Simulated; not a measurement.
# What r²SCAN and PBE0 cost for AlBHS

AlBHS (SMILES [AlH][B]=S) has 4 atoms, and is taken here as neutral and with spin multiplicity 2. A run at the PBE0/def2-TZVPD level (135 basis functions) took 6.9 s, on 1 thread of an Arm Neoverse V1. Every run below took under ten seconds.

Neighbour distances: B–S 1.64 Å, Al–B 2.03 Å, Al–H 1.63 Å. Single points, computed with an electronic-structure code. Settings: unrestricted. Each one ran with 2 threads of an Arm Neoverse V1.

| Method | Basis | Energy (hartree) | Wall time | Notes |
| --- | --- | --- | --- | --- |
| r²SCAN-D4 | def2-SVP (55 functions) | −665.71013 | 1.7 s | no search from other starts |
| HF | STO-3G (24 functions) | −657.00467 | 0.24 s |  |

No cost ratio is given, since the runs differ in settings. ⟨S²⟩ of the unrestricted determinant reaches 1.10, against 0.75 for a pure spin state.

Another geometry was used too. Neighbour distances: B–S 1.67 Å, Al–B 2.18 Å, Al–H 1.67 Å. Single point, computed with an electronic-structure code. Settings: def2-TZVPD (135 functions); unrestricted. PBE0 took 6.9 s on 1 thread of an Arm Neoverse V1. Result: energy −665.75501 hartree.

The PBE0/def2-TZVPD run was launched with `dft run input.yaml --threads 1 --pin off --max-ram 2610MiB --events-out events.jsonl --progress --plain --runs-dir runs`.

Each time is the wall time of a single run on a shared host, where other jobs can slow it. The program was a development build of December 2026, and later builds may differ in speed. Unless noted, its times include a search for a lower state from other starts. The results hold for the settings shown, and need not be converged.
